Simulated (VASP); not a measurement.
Lu4Ir4Si4: results and run times by method

The system is a disordered cell of composition Lu4Ir4Si4. A run at the r²SCAN level (12 atoms, 3×3×4 shifted k mesh) took 32 min in VASP, with 1 MPI rank on an AMD EPYC (Zen 5).

Cell: 12 atoms, edges of 6.133, 6.459 and 5.705 Å, angles of 91°, 77.4° and 90.4°, 18.37 Å³ per atom. Single point with forces, stress and fields on a grid, computed with VASP 6.6.1. Settings: plane waves to 520 eV with PAW (Ir, Lu, Si); a 3×3×3 k mesh; no spin polarisation. PBE took 31 min with 1 MPI rank on an Intel Xeon Platinum 8488C (Sapphire Rapids). Result: no gap, pressure 9.5 GPa, largest force 4.872 eV/Å.

The forces show that the atoms are well away from equilibrium.

Another structure of this composition: 12 atoms, edges of 6.248, 6.603 and 5.371 Å, angles of 92.2°, 89.3° and 84.3°, 18.36 Å³ per atom. Single point with forces and stress, computed with VASP 6.6.1. Settings: plane waves to 580 eV with PAW (Ir, Lu, Si); a 3×3×4 shifted k mesh; no spin polarisation. r²SCAN took 32 min with 1 MPI rank on an AMD EPYC (Zen 5). Result: no gap, pressure 18.7 GPa, largest force 2.663 eV/Å.

The forces show that the atoms are well away from equilibrium. The time of r²SCAN includes a first step with PBE, which took 9.3 min.

Each step of the r²SCAN run was launched with:
    mpirun -np 1 vasp_std > vasp.out

Each time is the wall time of a single run on a host shared with other jobs, which makes it rough. The results hold for the settings shown, and need not be converged.
